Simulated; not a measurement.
# CH5NSZn: results and run times by method

CH5NSZn (SMILES C1[NH][ZnH-][SH+]1) has 9 atoms, and is taken here as neutral and with spin multiplicity 1. A run at the r²SCAN-D4/def2-SVP level (102 basis functions) took 1.6 s, on 2 threads of an Arm Neoverse V2. Every run below took under ten seconds.

Neighbour distances include: Zn–S 2.67 Å, Zn–N 1.90 Å, C–S 1.98 Å, C–N 1.38 Å. Single points, computed with an electronic-structure code. Hardware for each run: 2 threads of an Arm Neoverse V2.
- r²SCAN-D4 (def2-SVP, 102 functions; no search from other starts): 1.6 s; energy −2272.88354 hartree
- HF (STO-3G, 42 functions): 0.72 s; energy −2244.39528 hartree

No ratio is drawn from the two times, since the runs differ in settings.

The r²SCAN-D4/def2-SVP run was launched with `dft run input.yaml --threads 2 --pin off --max-ram 4350MiB --events-out events.jsonl --progress --plain --runs-dir runs`.

Each time is the wall time of a single run on a shared host, where other jobs can slow it. The times of the program are those of a development build of December 2026. Unless noted, its times include a search for a lower state from other starts. Results belong to these settings; their convergence is not shown here.
